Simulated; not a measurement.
# KSb4F13: results and run times by method

The system is a crystal of composition KSb4F13. A run at the HSE06 level (18 atoms, 4×4×4 k mesh) took 2.9 min, on one NVIDIA H100 GPU and 4 threads of an AMD EPYC 7R13 (Zen 3). Every run below took under five minutes.

Cell: 18 atoms, space group I-4, edges of 7.344 Å, angles of 100.7°, 100.7° and 129°, 15.43 Å³ per atom. Single points with forces, stress and bands on a path, computed with an electronic-structure code. Settings: no spin polarisation. Hardware for each run: one NVIDIA H100 GPU and 4 threads of an AMD EPYC 7R13 (Zen 3).

| Method | Basis | k mesh | Gap (eV) | Pressure (GPa) | Largest force (eV/Å) | Wall time | Notes |
| --- | --- | --- | --- | --- | --- | --- | --- |
| PBE | PAW, 420 eV | 6×6×6 | 4.80 | 5.3 | 0.745 | 31 s |  |
| r²SCAN | PAW, 500 eV | 6×6×6 | 5.28 | 1.0 | 0.032 | 26 s |  |
| HSE06 | PAW, 420 eV | 4×4×4 | 6.10 | 1.6 | 0.264 | 2.9 min |  |
| PBE0 | PAW, 420 eV | 4×4×4 | 6.85 | 1.5 | 0.251 | 2.1 min | also fields on a grid |

No ratio to PBE is drawn for r²SCAN, HSE06 or PBE0, since the runs differ in settings. A busy host probably lengthened the runs of PBE and r²SCAN.

Starting cell: 18 atoms, space group I-4, edges of 7.486 Å, angles of 100.4°, 100.4° and 129.6°, 16.25 Å³ per atom. Relaxation of cell and atoms, computed with an electronic-structure code. Further output: fields on a grid. Settings: plane waves to 500 eV with PAW; a 4×4×4 k mesh; no spin polarisation. r²SCAN+rVV10 took 49 s on one NVIDIA H100 GPU and 4 threads of an AMD EPYC 7R13 (Zen 3). Result: relaxed volume 15.43 Å³/atom, gap 5.25 eV.

Each time is the wall time of a single run on a host shared with other jobs, which makes it rough. Other jobs may have used the GPU too. The program was a development build of December 2026, and later builds may differ in speed. Gaps are read on the k mesh, which can miss the band edges. The results hold for the settings shown, and need not be converged.
